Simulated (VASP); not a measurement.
# The cost of calculations on BiOF

The system is a crystal of composition BiOF. A run at the HSE06 level (3 atoms, 6×6×6 k mesh) needed 64 min in VASP, with 4 MPI ranks on an AMD EPYC 7R13 (Zen 3).

Cell: 3 atoms, space group F-43m, edges of 4.035 Å, angles of 60°, 15.49 Å³ per atom. Single points with fields on a grid, computed with VASP 6.6.1.

| Method | Basis | k mesh | Gap (eV) | Pressure (GPa) | Wall time | Hardware | Notes |
| --- | --- | --- | --- | --- | --- | --- | --- |
| PBE+SOC | PAW (Bi_d, F, O), 600 eV | 10×10×10 | – | 0.5 | 5.4 min | 1 MPI rank, Intel Xeon Platinum 8375C (Ice Lake) | noncollinear spin; also populations |
| HSE06 | PAW (Bi_d, F, O), 520 eV | 6×6×6 | 3.58 | −4.4 | 64 min | 4 MPI ranks, AMD EPYC 7R13 (Zen 3) | no spin polarisation |

No cost ratio is given, since the runs differ in hardware and settings. The time of HSE06 includes a first step with PBE, which took 21 s.

Each step of the HSE06 run was launched with `mpirun -np 4 vasp_std > vasp.out`.

Times are wall-clock times, each measured once on a host shared with other jobs, which makes it rough. Gaps are read on the k mesh, which can miss the band edges. The results hold for the settings shown, and need not be converged.
